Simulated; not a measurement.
# How long does CCSDT(Q) take for CNSi?

CNSi has 3 atoms, and is taken here with a charge of +1 and with spin multiplicity 1. A run at the CCSDT(Q)/cc-pVTZ level (94 basis functions) finished in 34 s, on one NVIDIA H100 GPU and 2 threads of an AMD EPYC 7R13 (Zen 3). Every run below took under a minute.

Neighbour distances: Si–C 1.84 Å, C–N 1.16 Å. Single points, computed with an electronic-structure code. Settings: unrestricted.

| Method | Basis | Energy (hartree) | Correlation energy (hartree) | Wall time | Hardware | Notes |
| --- | --- | --- | --- | --- | --- | --- |
| PBE | cc-pVTZ (94 functions) | −381.72867 | – | 2.5 s | 1 thread, AMD EPYC 7R13 (Zen 3) |  |
| r²SCAN | cc-pVTZ (94 functions) | −381.89555 | – | 2.9 s | 1 thread, AMD EPYC 7R13 (Zen 3) |  |
| HF | cc-pVTZ (94 functions) | −380.92522 | – | 2.8 s | 1 thread, AMD EPYC 7R13 (Zen 3) |  |
| B3LYP | cc-pVTZ (94 functions) | −382.00497 | – | 1.5 s | 1 thread, AMD EPYC 7R13 (Zen 3) |  |
| PBE0 | cc-pVTZ (94 functions) | −381.74481 | – | 1.4 s | 1 thread, AMD EPYC 7R13 (Zen 3) |  |
| ωB97M-V | cc-pVTZ (94 functions) | −381.95247 | – | 4.4 s | 1 thread, AMD EPYC 7R13 (Zen 3) |  |
| B2PLYP | cc-pVTZ (94 functions) | −381.80455 | – | 4.8 s | 1 thread, AMD EPYC 7R13 (Zen 3) | 7 frozen orbitals |
| MP2 | cc-pVDZ (46 functions) | −381.20425 | −0.31218 | 1.1 s | 1 thread, Arm Neoverse V1 | 7 frozen orbitals |
| RPA@PBE | cc-pVTZ (94 functions) | −381.54071 | −0.64798 | 4.9 s | 1 thread, AMD EPYC 7R13 (Zen 3) | 7 frozen orbitals |
| CCSD(T) | cc-pVTZ (94 functions) | −381.35745 | −0.43222 | 6.5 s | 1 × NVIDIA H100 + 2 threads, AMD EPYC 7R13 (Zen 3) | 7 frozen orbitals |
| CCSDT(Q) | cc-pVTZ (94 functions) | −381.36091 | −0.43568 | 34 s | 1 × NVIDIA H100 + 2 threads, AMD EPYC 7R13 (Zen 3) | 7 frozen orbitals |

No ratio to PBE/cc-pVTZ is drawn for the higher levels, because of different hardware or settings or searches for a lower state. ⟨S²⟩ of the unrestricted determinant reaches 0.25, against 0.00 for a pure spin state. CCSDT(Q)/cc-pVTZ lies 3.46 millihartree below CCSD(T)/cc-pVTZ. The T1 diagnostic reaches 0.063, so coupled cluster is less dependable here than usual.

The CCSDT(Q)/cc-pVTZ run was launched with `dft run in.yaml --threads 2 --pin off --events-out ev --progress --plain --max-ram 16896MiB --backend cuda --devices 0, --max-vram 18GiB`.

Each time is the wall time of a single run on a shared host, where other jobs can slow it. Other jobs may have used the GPU too. The program was a development build of December 2026, and later builds may differ in speed. Unless noted, its times include a search for a lower state from other starts. Results belong to these settings; their convergence is not shown here.
